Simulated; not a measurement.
Timings for Si13H20: PBE, CCSD(T) and more

Si13H20 has 33 atoms, and is taken here as neutral and with spin multiplicity 1. A run at the CCSD(T)/def2-SVP level (334 basis functions) took 17 s, on one NVIDIA H100 GPU and 2 threads of an AMD EPYC 7R13 (Zen 3), building on an earlier run. Every run below took under a minute.

Neighbour distances: Si–Si 2.35 to 2.36 Å, Si–H 1.51 Å. Single points, run with an electronic-structure code. Each one ran with one NVIDIA H100 GPU and 2 threads of an AMD EPYC 7R13 (Zen 3).

Method    Basis                        Energy (hartree)  Correlation energy (hartree)  HOMO–LUMO gap (eV)  Wall time  Notes
PBE-D4    def2-SVP (334 functions)     −3772.46773       –                             4.57                9.5 s      no search from other starts; started from an earlier run
r²SCAN    def2-mTZVPP (451 functions)  −3775.27663       –                             –                   7.0 s      density fitting
HF        6-31G (209 functions)        −3767.16330       –                             11.70               6.5 s      no search from other starts
B3LYP-D4  6-31G (209 functions)        −3775.36284       –                             6.56                7.5 s      no search from other starts
PBE0-D4   def2-SVP (334 functions)     −3772.85946       –                             6.24                5.5 s      no search from other starts; started from an earlier run
MP2       def2-TZVP (601 functions)    −3769.45882       −1.50587                      –                   8.0 s      65 frozen orbitals; no search from other starts; started from an earlier run
RPA@PBE   def2-TZVP (601 functions)    −3770.63479       −2.89717                      –                   11 s       65 frozen orbitals; no search from other starts; started from an earlier run
CCSD(T)   def2-SVP (334 functions)     −3768.18568       −1.53561                      –                   17 s       65 frozen orbitals; no search from other starts; started from an earlier run

No ratio to PBE-D4/def2-SVP is drawn for the higher levels, because of different settings or a start from an earlier run.

The CCSD(T)/def2-SVP run was launched with:
    dft run in.yaml --threads 2 --pin off --events-out ev --progress --plain --max-ram 32768MiB --backend cuda --devices 0, --max-vram 18GiB

Each time is the wall time of a single run on a host shared with other jobs, which makes it rough. Other jobs may have used the GPU too. The times of the program are those of a development build of December 2026. Unless noted, its times include a search for a lower state from other starts. The results hold for the settings shown, and need not be converged.
